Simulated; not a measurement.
# How long does CCSD(T) take for C2H7NSi?

C2H7NSi (SMILES C1NC[SiH2]1) has 11 atoms, and is taken here as neutral and with spin multiplicity 1. A run at the CCSD(T)/def2-TZVPP level (233 basis functions) needed 7.0 min, on 2 threads of an Arm Neoverse V1. Every run below took under ten minutes.

Neighbour distances include: Si–C 1.89 Å, C–N 1.47 Å, Si–H 1.49 Å, N–H 1.01 Å. Single points, run with an electronic-structure code. Hardware for each run: 2 threads of an Arm Neoverse V1.

| Method | Basis | Energy (hartree) | Correlation energy (hartree) | HOMO–LUMO gap (eV) | Dipole (D) | Wall time | Notes |
| --- | --- | --- | --- | --- | --- | --- | --- |
| LDA | def2-TZVPP (233 functions) | −422.31716 | – | 4.44 | – | 1.8 s |  |
| revPBE-D4 | def2-TZVPP (233 functions) | −424.61051 | – | 4.60 | – | 3.3 s |  |
| B97M-V | def2-TZVPP (233 functions) | −424.60308 | – | 5.19 | – | 13 s |  |
| r²SCAN-D4 | def2-TZVPP (233 functions) | −424.57807 | – | 5.21 | 1.07 | 7.0 s | also forces |
| HSE06-D4 | def2-TZVPP (233 functions) | −424.39450 | – | 6.02 | – | 4.1 s |  |
| LC-ωPBE | def2-TZVPP (233 functions) | −424.51551 | – | 11.64 | – | 3.7 s |  |
| PBE0-D4 | def2-TZVPP (233 functions) | −424.40953 | – | 6.80 | – | 3.7 s |  |
| PBE-QIDH | def2-TZVPP (233 functions) | −424.29829 | – | – | – | 8.0 s | 8 frozen orbitals |
| MP2 | def2-QZVPP (451 functions) | −423.94484 | −0.72147 | – | – | 31 s | 8 frozen orbitals |
| RPA@PBE | def2-TZVPP (233 functions) | −424.30871 | −1.14659 | – | – | 7.5 s | 8 frozen orbitals |
| CCSD(T) | def2-TZVPP (233 functions) | −423.95538 | −0.74751 | – | – | 7.0 min | 8 frozen orbitals |

On like hardware and at like settings, PBE-QIDH/def2-TZVPP took about 4.5 times as long as LDA/def2-TZVPP, RPA@PBE/def2-TZVPP about 4.2 times and CCSD(T)/def2-TZVPP about 230 times. No ratio to LDA/def2-TZVPP is drawn for r²SCAN-D4/def2-TZVPP or MP2/def2-QZVPP, since the runs differ in settings.

The CCSD(T)/def2-TZVPP run was launched with `dft run in.yaml --threads 2 --pin off --events-out ev --progress --plain --max-ram 4352MiB`.

Each time is the wall time of a single run on a host shared with other jobs, which makes it rough. The program was a development build of December 2026, and later builds may differ in speed. Unless noted, its times include a search for a lower state from other starts. The results hold for the settings shown, and need not be converged.
